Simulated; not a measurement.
# How long does r²SCAN take for CH4FLiSi?

CH4FLiSi (SMILES C[SiH+][Li-][F]) has 8 atoms, and is taken here as neutral and with spin multiplicity 1. A run at the r²SCAN-D4/def2-SVP level (75 basis functions) finished in 3.9 s, on 1 thread of an Intel Xeon at 2.5 GHz (Skylake/Cascade Lake). Every run below took under ten seconds.

Neighbour distances include: Si–C 1.91 Å, Li–Si 2.60 Å, Li–F 1.58 Å, Si–H 1.50 Å. Single points, run with an electronic-structure code. Hardware for each run: 1 thread of an Intel Xeon at 2.5 GHz (Skylake/Cascade Lake).

| Method | Basis | Energy (hartree) | Wall time | Notes |
| --- | --- | --- | --- | --- |
| r²SCAN-D4 | def2-SVP (75 functions) | −437.06450 | 3.9 s | no search from other starts |
| HF | STO-3G (28 functions) | −430.68204 | 0.89 s |  |

No ratio is drawn from the two times, since the runs differ in settings.

The r²SCAN-D4/def2-SVP run was launched with `dft run input.yaml --threads 1 --pin off --max-ram 2610MiB --events-out events.jsonl --progress --plain --runs-dir runs`.

Each time is the wall time of a single run on a host shared with other jobs, which makes it rough. The times of the program are those of a development build of December 2026. Unless noted, its times include a search for a lower state from other starts. The results hold for the settings shown, and need not be converged.
